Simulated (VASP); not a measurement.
# Timings for Ni2Cu3Bi: PBEsol and r²SCAN

The system is a crystal of composition Ni2Cu3Bi. A run at the r²SCAN+U level (6 atoms, 9×9×8 k mesh) took 14 min in VASP, with 1 MPI rank on an Intel Xeon.

Cell: 6 atoms, space group P6/mmm, edges of 4.800, 4.800 and 4.128 Å, angles of 90°, 90° and 120°, 13.73 Å³ per atom. Single points with forces and stress, run with VASP 6.6.1. Settings: a 9×9×8 k mesh; no spin polarisation.

| Method | Basis | Gap (eV) | Pressure (GPa) | Wall time | Hardware | Notes |
| --- | --- | --- | --- | --- | --- | --- |
| PBEsol | PAW (Bi_d, Cu, Ni), 520 eV | none | 0.3 | 2.3 min | 1 MPI rank, Intel Xeon 6975P-C (Granite Rapids) |  |
| r²SCAN+U | PAW (Bi_d, Cu, Ni), 660 eV | none | 0.8 | 14 min | 1 MPI rank, Intel Xeon | U = 4 eV on Cu |

No ratio is drawn from the two times, since the runs differ in hardware and settings. The time of r²SCAN+U includes a first step with PBE, which took 4.3 min. A busy host probably lengthened the run of PBEsol.

Each step of the r²SCAN+U run was launched with `mpirun -np 1 vasp_std > vasp.out`.

Each time is the wall time of a single run on a host shared with other jobs, which makes it rough. The results hold for the settings shown, and need not be converged.
